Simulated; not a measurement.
What PBE and r²SCAN cost for Mo4AlS8

The system is a crystal of composition Mo4AlS8. A run at the r²SCAN level (13 atoms, 6×6×6 k mesh) finished in 56 s, on 1 thread of an Intel Xeon Platinum 8259CL (Cascade Lake). Every run below took under a minute.

Cell: 13 atoms, space group F-43m, edges of 6.939 Å, angles of 60°, 18.17 Å³ per atom. Single points with forces, stress, populations and field gradients, computed with an electronic-structure code. Settings: a 6×6×6 k mesh; no spin polarisation. Each run used 1 thread of an Intel Xeon Platinum 8259CL (Cascade Lake).

Method  Basis        Gap (eV)  Pressure (GPa)  Largest force (eV/Å)  Wall time
PBE     PAW, 420 eV  none      −0.6            0.133                 27 s
r²SCAN  PAW, 500 eV  none      −2.1            0.428                 56 s

No ratio is drawn from the two times, since the runs differ in settings.

The r²SCAN run was launched with:
    dft run input.yaml --threads 1 --pin off --max-ram 2560MiB --backend cpu --events-out ev --progress --plain --runs-dir out

Each time is the wall time of a single run on a shared host, where other jobs can slow it. The program was a development build of December 2026, and later builds may differ in speed. The results hold for the settings shown, and need not be converged.
